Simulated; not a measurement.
# What PBE and CCSD(T) cost for TaF5

TaF5 has 6 atoms, and is taken here with a charge of −1 and with spin multiplicity 2. A run at the CCSD(T)/def2-SVP level (102 basis functions) needed 32 s, on 1 thread of an AMD EPYC 9R45 (Zen 5). Every run below took under a minute.

Neighbour distances: Ta–F 1.92 to 2.00 Å. Single points, run with an electronic-structure code. Settings: def2-SVP (102 functions); unrestricted; core potential. Each run used 1 thread of an AMD EPYC 9R45 (Zen 5).

| Method | Energy (hartree) | Correlation energy (hartree) | Wall time | Notes |
| --- | --- | --- | --- | --- |
| PBE | −555.78080 | – | 14 s |  |
| r²SCAN | −556.04143 | – | 28 s |  |
| HF | −553.54747 | – | 5.7 s |  |
| B3LYP | −556.23520 | – | 11 s |  |
| PBE0-D4 | −555.72963 | – | 13 s |  |
| ωB97M-V | −556.00643 | – | 51 s |  |
| MP2 | −554.73395 | −1.18648 | 7.5 s | 5 frozen orbitals |
| CCSD(T) | −554.75832 | −1.21085 | 32 s | 5 frozen orbitals |

No ratio to PBE is drawn for the higher levels, because of different settings or searches for a lower state. MP2 gives 98 % of the correlation energy of CCSD(T).

The CCSD(T) run was launched with `dft run input.yaml --threads 1 --pin off --max-ram 3480MiB --events-out events.jsonl --progress --plain --runs-dir runs`.

Each time is the wall time of a single run on a host shared with other jobs, which makes it rough. The times of the program are those of a development build of December 2026. Unless noted, its times include a search for a lower state from other starts. Results belong to these settings; their convergence is not shown here.
